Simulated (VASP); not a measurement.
# How long does r²SCAN take for ReGaSi?

The system is a crystal of composition ReGaSi. A relaxation of cell and atoms at the r²SCAN level (6 atoms, 12×12×6 k mesh) took 2.1 h in VASP, with 1 MPI rank on an AMD EPYC (Zen 5).

Starting cell: 6 atoms, space group P4/nmm, edges of 3.194, 3.194 and 8.054 Å, angles of 90°, 13.70 Å³ per atom. Relaxations of cell and atoms, computed with VASP 6.6.1. Settings: a 12×12×6 k mesh; no spin polarisation.

| Method | Basis | Relaxed volume (Å³/atom) | Gap (eV) | Wall time | Hardware |
| --- | --- | --- | --- | --- | --- |
| PBE | PAW (Ga_d, Re, Si), 600 eV | 13.96 | 0.20 | 26 min | 1 MPI rank, Intel Xeon Platinum 8488C (Sapphire Rapids) |
| r²SCAN | PAW (Ga_d, Re, Si), 660 eV | 13.62 | 0.41 | 2.1 h | 1 MPI rank, AMD EPYC (Zen 5) |

No cost ratio is given, since the runs differ in hardware and settings. The time of r²SCAN includes a first relaxation with PBE, which took 38 min.

Each step of the r²SCAN run was launched with `mpirun -np 1 vasp_std > vasp.out`.

Each time is the wall time of a single run on a host shared with other jobs, which makes it rough. Gaps are read on the k mesh, which can miss the band edges. Results belong to these settings; their convergence is not shown here.
